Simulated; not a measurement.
# The cost of calculations on CH5ClInSi

CH5ClInSi (SMILES C[SiH2].[Cl][In]) has 9 atoms, and is taken here as neutral and with spin multiplicity 2. A run at the r²SCAN-D4/def2-SVP level (101 basis functions) took 3.6 s, on 2 threads of an Arm Neoverse V2.

Neighbour distances: In–Cl 2.42 Å, Si–C 1.90 Å, Si–H 1.46 to 1.48 Å, C–H 1.09 Å. No bond of normal length joins CH5Si and InCl, which come within 2.97 Å. Single points, computed with an electronic-structure code. Settings: unrestricted. Hardware for each run: 2 threads of an Arm Neoverse V2.
- r²SCAN-D4 (def2-SVP, 101 functions; no search from other starts; core potential): 3.6 s; energy −980.68849 hartree
- HF (STO-3G, 55 functions): 2.8 s; energy −6463.38031 hartree

No cost ratio is given, since the runs differ in settings.

The r²SCAN-D4/def2-SVP run was launched with `dft run input.yaml --threads 2 --pin off --max-ram 4350MiB --events-out events.jsonl --progress --plain --runs-dir runs`.

Times are wall-clock times, each measured once on a host shared with other jobs, which makes it rough. The times of the program are those of a development build of December 2026. Unless noted, its times include a search for a lower state from other starts. The results hold for the settings shown, and need not be converged.
